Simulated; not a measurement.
Ba3AlO at 2 levels of theory: results, times and hardware

The system is a crystal of composition Ba3AlO. A run at the r²SCAN level (5 atoms, 8×8×8 k mesh) needed 1.8 min, on 1 thread of an Arm Neoverse V1.

Cell: 5 atoms, space group Pm-3m, edges of 5.480 Å, angles of 90°, 32.92 Å³ per atom. Single points with forces, stress, bands on a path, DOS, Bader charges, populations and fields on a grid, run with an electronic-structure code. Settings: an 8×8×8 k mesh; no spin polarisation. Hardware for each run: 1 thread of an Arm Neoverse V1.

Method  Basis        Gap (eV)  Pressure (GPa)  Wall time
PBE     PAW, 420 eV  none      0.0             63 s
r²SCAN  PAW, 500 eV  none      −0.2            1.8 min

No cost ratio is given, since the runs differ in settings.

The r²SCAN run was launched with:
    dft run input.yaml --threads 1 --pin off --max-ram 2560MiB --backend cpu --events-out ev --progress --plain --runs-dir out

Times are wall-clock times, each measured once on a shared host, where other jobs can slow it. The times of the program are those of a development build of December 2026. Results belong to these settings; their convergence is not shown here.
